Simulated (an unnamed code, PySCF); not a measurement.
# GaH4O2: results and run times by method

GaH4O2 has 7 atoms, and is taken here with a charge of +1 and with spin multiplicity 1. An NMR calculation at the PBE0/pcSseg-2 level (191 basis functions) took 18 s in PySCF, on 1 thread of an Arm Neoverse V1.

Neighbour distances: Ga–O 2.27 to 2.32 Å, O–H 0.97 Å. NMR calculation with field gradients, run with PySCF 2.14.0 (with in-house routines). Settings: pcSseg-2 (191 functions); density fitting. PBE0 took 18 s on 1 thread of an Arm Neoverse V1. Result: mean H shielding 27.78 ppm, HOMO–LUMO gap 6.82 eV.

Neighbour distances at the start: Ga–O 1.73 to 1.97 Å, O–H 0.96 to 0.97 Å. Geometry optimisation, run with the unnamed code. Settings: def2-SVP (80 functions); PBE-D4. Result: energy −2076.69696 hartree.

Each time is the wall time of a single run on a shared host, where other jobs can slow it. The unnamed code was a development build of December 2026. Results belong to these settings; their convergence is not shown here.
